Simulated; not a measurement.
# C2H5B3: results and run times by method

C2H5B3 has 10 atoms, and is taken here as neutral and with spin multiplicity 1. A run at the CCSD(T)/def2-TZVPP level (225 basis functions) needed 3.9 min, on 4 threads of an Arm Neoverse V2, building on an earlier run. Every run below took under five minutes.

Neighbour distances include: C–C 1.51 Å, B–C 1.51 to 1.74 Å, B–B 1.70 to 1.85 Å, C–H 1.08 to 1.09 Å. Single points, run with an electronic-structure code. Settings: no search from other starts. Hardware for each run: 4 threads of an Arm Neoverse V2.

| Method | Basis | Energy (hartree) | Correlation energy (hartree) | HOMO–LUMO gap (eV) | Dipole (D) | Wall time | Notes |
| --- | --- | --- | --- | --- | --- | --- | --- |
| PBE-D4 | def2-TZVP (185 functions) | −153.54015 | – | 5.12 | – | 1.3 s | started from an earlier run |
| r²SCAN-D4 | def2-TZVP (185 functions) | −153.66768 | – | 5.53 | 1.98 | 3.0 s | started from an earlier run; also forces |
| HF | 6-31G (55 functions) | −152.52688 | – | 13.43 | – | 0.20 s |  |
| B3LYP-D4 | def2-TZVP (185 functions) | −153.78089 | – | 6.71 | – | 1.7 s | started from an earlier run |
| HSE06-D4 | def2-TZVP (185 functions) | −153.55795 | – | 6.37 | – | 1.8 s | started from an earlier run |
| PBE0-D4 | def2-TZVP (185 functions) | −153.56925 | – | 7.16 | – | 1.6 s | started from an earlier run |
| B2PLYP | def2-TZVP (185 functions) | −153.59883 | – | – | – | 2.9 s | 5 frozen orbitals; started from an earlier run |
| MP2 | def2-TZVP (185 functions) | −153.29612 | −0.63201 | – | – | 1.4 s | 5 frozen orbitals; started from an earlier run |
| RPA@PBE | def2-TZVP (185 functions) | −153.67228 | −1.04598 | – | – | 3.1 s | 5 frozen orbitals; started from an earlier run |
| CCSD(T) | def2-TZVPP (225 functions) | −153.37060 | −0.70531 | – | – | 3.9 min | 5 frozen orbitals; started from an earlier run |

No ratio to PBE-D4/def2-TZVP is drawn for the higher levels, because of different settings or a start from an earlier run.

Neighbour distances at the start include: C–C 1.48 Å, B–C 1.53 to 1.74 Å, B–B 1.65 to 1.86 Å, C–H 1.07 to 1.08 Å. Geometry optimisations, computed with an electronic-structure code. Settings: def2-SVP (95 functions); no search from other starts.

| Method | Energy (hartree) | HOMO–LUMO gap (eV) | Dipole (D) | Wall time | Hardware |
| --- | --- | --- | --- | --- | --- |
| r²SCAN-D4 | −153.50615 | 5.61 | 2.02 | 25 s | 2 threads, Arm Neoverse V1 |
| B3LYP-D4 | −153.61796 | 6.84 | 1.97 | 11 s | 4 threads, Arm Neoverse V2 |

No cost ratio is given, since the runs differ in hardware.

The CCSD(T)/def2-TZVPP run was launched with `dft run in.yaml --threads 4 --pin off --events-out ev --progress --plain --max-ram 3916MiB`.

Times are wall-clock times, each measured once on a host shared with other jobs, which makes it rough. The program was a development build of December 2026, and later builds may differ in speed. Results belong to these settings; their convergence is not shown here.
